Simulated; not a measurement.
# ZnInSi2H5 at 2 levels of theory: results, times and hardware

ZnInSi2H5 has 9 atoms, and is taken here as neutral and with spin multiplicity 1. A run at the r²SCAN-D4/def2-SVP level (118 basis functions) needed 1.7 s, on 2 threads of an Intel Xeon 6975P-C (Granite Rapids).

Neighbour distances include: Zn–In 3.13 Å, In–Si 3.07 Å, Zn–Si 2.48 Å, Si–Si 2.35 Å. No bond of normal length joins ZnInSi2H4 and H, which come within 2.29 Å. Single points, computed with an electronic-structure code. Hardware for each run: 2 threads of an Intel Xeon 6975P-C (Granite Rapids).
- r²SCAN-D4 (def2-SVP, 118 functions; no search from other starts; core potential): 1.7 s; energy −2551.00330 hartree, HOMO–LUMO gap 1.20 eV
- HF (STO-3G, 68 functions): 4.8 s; energy −8014.10222 hartree

No cost ratio is given, since the runs differ in settings.

The r²SCAN-D4/def2-SVP run was launched with `dft run input.yaml --threads 2 --pin off --max-ram 4350MiB --events-out events.jsonl --progress --plain --runs-dir runs`.

Times are wall-clock times, each measured once on a shared host, where other jobs can slow it. The times of the program are those of a development build of December 2026. Unless noted, its times include a search for a lower state from other starts. Results belong to these settings; their convergence is not shown here.
